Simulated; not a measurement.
# RuAlN at 2 levels of theory: results, times and hardware

The system is a crystal of composition RuAlN. A run at the r²SCAN level (3 atoms, 12×12×8 k mesh) needed 44 s, on 1 thread of an Intel Xeon Platinum 8375C (Ice Lake).

Cell: 3 atoms, space group P3m1, edges of 3.123, 3.123 and 4.310 Å, angles of 90°, 90° and 120°, 12.14 Å³ per atom. Single points with forces, stress and populations, computed with an electronic-structure code. Settings: a 12×12×8 k mesh; spin-polarised.

| Method | Basis | Gap (eV) | Pressure (GPa) | Largest force (eV/Å) | Net moment (μB) | Wall time | Hardware | Notes |
| --- | --- | --- | --- | --- | --- | --- | --- | --- |
| PBE | PAW, 420 eV | none | 0.0 | 0.000 | 0.11 | 45 s | 1 thread, Intel Xeon 6975P-C (Granite Rapids) | also bands on a path, DOS, Bader charges and fields on a grid |
| r²SCAN | PAW, 500 eV | none | −3.1 | 0.134 | 0.72 | 44 s | 1 thread, Intel Xeon Platinum 8375C (Ice Lake) |  |

No ratio is drawn from the two times, since the runs differ in hardware and settings.

The r²SCAN run was launched with `dft run input.yaml --threads 1 --pin off --max-ram 2560MiB --backend cpu --events-out ev --progress --plain --runs-dir out`.

Times are wall-clock times, each measured once on a shared host, where other jobs can slow it. The program was a development build of December 2026, and later builds may differ in speed. With spin, its times can include a search for a lower state. Some runs may not have reached the lowest state. Results belong to these settings; their convergence is not shown here.
